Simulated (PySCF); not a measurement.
# How long does B3LYP take for C3H7S2?

C3H7S2 (SMILES C1CS[SH+]C1) has 12 atoms, and is taken here with a charge of +1 and with spin multiplicity 1. A run at the B3LYP-D3(BJ)/def2-TZVP level (209 basis functions) took 15 s in PySCF, on 1 thread of an Arm Neoverse N1.

Neighbour distances include: S–S 2.09 Å, C–S 1.83 to 1.85 Å, C–C 1.52 Å, S–H 1.37 Å. Single points, computed with PySCF 2.14.0 (with in-house routines). Settings: def2-TZVP (209 functions); density fitting. Each one ran with 1 thread of an Arm Neoverse N1.
- LDA: 26 s; energy −910.87681 hartree, HOMO–LUMO gap 3.21 eV
- PBE-D3(BJ): 30 s; energy −914.22248 hartree, HOMO–LUMO gap 3.32 eV
- B3LYP-D3(BJ): 15 s; energy −914.76831 hartree, HOMO–LUMO gap 5.11 eV
- LC-ωPBE: 33 s; energy −914.40509 hartree, HOMO–LUMO gap 10.66 eV
- PBE0-D3(BJ): 16 s; energy −914.30303 hartree, HOMO–LUMO gap 5.57 eV

At the same numerical settings on the same kind of machine, PBE0-D3(BJ) took about 0.54 times as long as PBE-D3(BJ). A ratio under one can come from fewer iterations or a quieter host.

Times are wall-clock times, each measured once on a shared host, where other jobs can slow it. Results belong to these settings; their convergence is not shown here.
